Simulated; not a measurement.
How long does CCSDT(Q) take for GePN?

GePN has 3 atoms, and is taken here as neutral and with spin multiplicity 3, which need not be its ground state. A run at the CCSDT(Q)/cc-pVDZ level (59 basis functions) finished in 61 s, on 1 thread of an Arm Neoverse V2. Every run below took under five minutes.

Neighbour distances: Ge–P 2.11 Å, Ge–N 1.69 Å. Single points, run with an electronic-structure code. Settings: cc-pVDZ (59 functions); unrestricted. Hardware for each run: 1 thread of an Arm Neoverse V2.

Method    Energy (hartree)  Correlation energy (hartree)  Dipole (D)  Wall time  Notes
LDA       −2468.08901       –                             –           3.3 s
PBE       −2472.42286       –                             –           6.0 s
r²SCAN    −2472.88306       –                             1.98        6.0 s      also forces
HF        −2470.42273       –                             –           4.6 s
B3LYP     −2473.00211       –                             –           3.0 s
PBE0      −2472.48628       –                             2.02        3.6 s      also forces
r²SCANh   −2472.86564       –                             –           6.0 s
B2PLYP    −2472.34096       –                             –           7.5 s      20 frozen orbitals
RPA@PBE   −2470.89917       −0.56988                      –           8.0 s      20 frozen orbitals
CCSD(T)   −2470.76578       −0.34305                      –           25 s       20 frozen orbitals
CCSDT(Q)  −2470.77285       −0.35012                      –           61 s       20 frozen orbitals

No ratio to PBE is drawn for the higher levels, because of different settings or searches for a lower state. ⟨S²⟩ of the unrestricted determinant reaches 2.91, against 2.00 for a pure spin state. CCSDT(Q) lies 7.07 millihartree below CCSD(T). The T1 diagnostic reaches 0.085, so coupled cluster is less dependable here than usual.

The CCSDT(Q) run was launched with:
    dft run in.yaml --threads 1 --pin off --events-out ev --progress --plain --max-ram 2393MiB

Times are wall-clock times, each measured once on a host shared with other jobs, which makes it rough. The times of the program are those of a development build of December 2026. Unless noted, its times include a search for a lower state from other starts. Results belong to these settings; their convergence is not shown here.
